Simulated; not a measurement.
# Timings for C2H5ClOSi: PBE, CCSD(T) and more

C2H5ClOSi (SMILES OC([SiH3])=CCl) has 10 atoms, and is taken here as neutral and with spin multiplicity 1. A run at the CCSD(T)/def2-TZVPP level (247 basis functions) took 47 s, on 4 threads of an AMD EPYC 9R45 (Zen 5). Every run below took under a minute.

Neighbour distances include: C–Cl 1.73 Å, Si–C 1.88 Å, C–O 1.35 Å, C–C 1.33 Å. Single points, computed with an electronic-structure code. Each run used 4 threads of an AMD EPYC 9R45 (Zen 5).

| Method | Basis | Energy (hartree) | Correlation energy (hartree) | HOMO–LUMO gap (eV) | Dipole (D) | Wall time | Notes |
| --- | --- | --- | --- | --- | --- | --- | --- |
| PBE-D4 | def2-TZVPP (247 functions) | −903.68367 | – | 4.58 | 0.45 | 1.4 s | also forces |
| r²SCAN-D4 | def2-TZVPP (247 functions) | −904.05711 | – | 4.97 | 0.51 | 2.2 s | also forces |
| PBE0-D4 | def2-TZVPP (247 functions) | −903.75352 | – | 6.69 | – | 1.5 s |  |
| ωB97M-V | def2-TZVPP (247 functions) | −904.09076 | – | 10.95 | 0.59 | 4.2 s | also forces |
| ωB97X-V | def2-TZVPP (247 functions) | −904.03297 | – | 11.17 | – | 3.0 s |  |
| B2PLYP | def2-TZVPP (247 functions) | −903.82460 | – | – | – | 2.4 s | 13 frozen orbitals |
| MP2 | def2-QZVPP (461 functions) | −902.97060 | −0.94336 | – | – | 9.0 s | 13 frozen orbitals |
| CCSD(T) | def2-TZVPP (247 functions) | −902.95925 | −0.96087 | – | – | 47 s | 13 frozen orbitals |

With matching settings and hardware, r²SCAN-D4/def2-TZVPP took about 1.6 times as long as PBE-D4/def2-TZVPP, and ωB97M-V/def2-TZVPP about 3.1 times. No ratio to PBE-D4/def2-TZVPP is drawn for the other higher levels, since the runs differ in settings.

The CCSD(T)/def2-TZVPP run was launched with `dft run in.yaml --threads 4 --pin off --events-out ev --progress --plain --max-ram 10444MiB`.

Each time is the wall time of a single run on a host shared with other jobs, which makes it rough. The program was a development build of December 2026, and later builds may differ in speed. Unless noted, its times include a search for a lower state from other starts. The results hold for the settings shown, and need not be converged.
